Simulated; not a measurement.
Timings for C4H11NOSi: HF and r²SCAN

C4H11NOSi (SMILES OCC1CN[SiH2]C1) has 18 atoms, and is taken here as neutral and with spin multiplicity 1. A run at the r²SCAN-D4/def2-SVP level (157 basis functions) finished in 2.4 s, on 4 threads of an Arm Neoverse V1.

Neighbour distances include: Si–N 1.71 Å, Si–C 1.90 Å, C–O 1.41 Å, C–N 1.45 Å. Single points, computed with an electronic-structure code. Each run used 4 threads of an Arm Neoverse V1.

Method     Basis                     Energy (hartree)  Wall time  Notes
r²SCAN-D4  def2-SVP (157 functions)  −578.02551        2.4 s      no search from other starts
HF         STO-3G (50 functions)     −569.25034        0.24 s

No cost ratio is given, since the runs differ in settings.

The r²SCAN-D4/def2-SVP run was launched with:
    dft run input.yaml --threads 4 --pin off --max-ram 7830MiB --events-out events.jsonl --progress --plain --runs-dir runs

Each time is the wall time of a single run on a shared host, where other jobs can slow it. The times of the program are those of a development build of December 2026. Unless noted, its times include a search for a lower state from other starts. The results hold for the settings shown, and need not be converged.
